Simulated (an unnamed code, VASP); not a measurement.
# Timings for NbBS4: r²SCAN

The system is a crystal of composition NbBS4. A relaxation of cell and atoms at the r²SCAN+rVV10 level (6 atoms, 6×6×4 k mesh) needed 32 min in VASP, with 1 MPI rank on an Intel Xeon.

Starting cell: 6 atoms, space group P4/mmm, edges of 3.957, 3.957 and 5.984 Å, angles of 90°, 15.62 Å³ per atom. Relaxation of cell and atoms, computed with VASP 6.6.1. Settings: plane waves to 550 eV with PAW (B, Nb_sv, S); a 6×6×4 k mesh; no spin polarisation. r²SCAN+rVV10 took 32 min with 1 MPI rank on an Intel Xeon. Result: relaxed volume 16.36 Å³/atom, no gap.

The time of r²SCAN+rVV10 includes a first relaxation with PBE, which took 5.4 min.

Starting cell: 6 atoms, space group P1, edges of 4.010, 3.959 and 6.015 Å, angles of 90.1°, 90.3° and 90.5°, 15.91 Å³ per atom. Relaxation of cell and atoms, run with the unnamed code. Settings: plane waves to 420 eV with PAW; a 4×4×4 k mesh; no spin polarisation; PBEsol. Result: relaxed volume 19.36 Å³/atom, gap 0.79 eV.

Each step of the r²SCAN+rVV10 run was launched with `mpirun -np 1 vasp_std > vasp.out`.

Each time is the wall time of a single run on a shared host, where other jobs can slow it. Gaps are read on the k mesh, which can miss the band edges. Results belong to these settings; their convergence is not shown here.
